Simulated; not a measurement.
# How long does PBE-QIDH take for C5H11BN2?

C5H11BN2 has 19 atoms, and is taken here with a charge of +1 and with spin multiplicity 2. A run at the PBE-QIDH/def2-TZVP level (314 basis functions) finished in 32 s, on 4 threads of an Intel Xeon at 2.5 GHz, building on an earlier run. Every run below took under a minute.

Neighbour distances include: C–N 1.32 Å, B–N 1.59 Å, C–C 1.41 Å, B–C 1.63 Å. Single points, run with an electronic-structure code. Settings: unrestricted; no search from other starts. Each run used 4 threads of an Intel Xeon at 2.5 GHz.
- PBE-D4 (def2-TZVP, 314 functions; started from an earlier run): 13 s; energy −330.99844 hartree
- B97M-V (cc-pVDZ, 167 functions): 21 s; energy −331.32748 hartree
- PBE0-D4 (def2-TZVP, 314 functions): 24 s; energy −331.02635 hartree
- PBE-QIDH (def2-TZVP, 314 functions; 8 frozen orbitals; started from an earlier run): 32 s; energy −330.93890 hartree

No ratio to PBE-D4/def2-TZVP is drawn for B97M-V/cc-pVDZ, PBE0-D4/def2-TZVP or PBE-QIDH/def2-TZVP, because of different settings or a start from an earlier run. ⟨S²⟩ of the unrestricted determinant reaches 0.95, against 0.75 for a pure spin state.

The PBE-QIDH/def2-TZVP run was launched with `dft run in.yaml --threads 4 --pin off --events-out ev --progress --plain --max-ram 4787MiB`.

Each time is the wall time of a single run on a host shared with other jobs, which makes it rough. The times of the program are those of a development build of December 2026. Results belong to these settings; their convergence is not shown here.
